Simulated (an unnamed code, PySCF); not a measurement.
# How long does CCSD(T) take for C3H4N2?

C3H4N2 (SMILES CN=CC#N) has 9 atoms, and is taken here as neutral and with spin multiplicity 1. A run at the CCSD(T)/def2-SVP level (90 basis functions) took 2.6 s in the unnamed code, on 4 threads of an Arm Neoverse V1.

Neighbour distances: C–N 1.16 to 1.44 Å, C–C 1.45 Å, C–H 1.10 to 1.11 Å. Single points, run with the unnamed code. Hardware for each run: 4 threads of an Arm Neoverse V1.

| Method | Basis | Energy (hartree) | Correlation energy (hartree) | Wall time | Notes |
| --- | --- | --- | --- | --- | --- |
| MP2 | def2-TZVPP (211 functions) | −225.73868 | −0.86505 | 2.0 s | 5 frozen orbitals |
| CCSD(T) | def2-SVP (90 functions) | −225.38894 | −0.77348 | 2.6 s | 5 frozen orbitals |

No cost ratio is given, since the runs differ in settings.

Another geometry was used too. Neighbour distances: C–N 1.15 to 1.42 Å, C–C 1.43 Å, C–H 1.09 to 1.10 Å. TDDFT calculation with polarisability, run with PySCF 2.14.0 (with in-house routines). Settings: def2-SVPD (132 functions); density fitting; PBE0 (6 singlets and 2 triplets). Result: lowest singlet excitation 4.25 eV, HOMO–LUMO gap 6.14 eV.

Neighbour distances: C–N 1.15 to 1.42 Å, C–C 1.43 Å, C–H 1.09 to 1.10 Å. Single point, computed with the unnamed code. Settings: def2-SVP (90 functions); no search from other starts. r²SCAN-D4 took 0.97 s on 4 threads of an Arm Neoverse V1. Result: energy −225.87158 hartree.

The CCSD(T)/def2-SVP run was launched with `dft run input.yaml --threads 4 --pin off --max-ram 8700MiB --events-out events.jsonl --progress --plain --runs-dir runs`.

Times are wall-clock times, each measured once on a shared host, where other jobs can slow it. The unnamed code was a development build of December 2026, and later builds may differ in speed. Unless noted, its times include a search for a lower state from other starts. The results hold for the settings shown, and need not be converged.
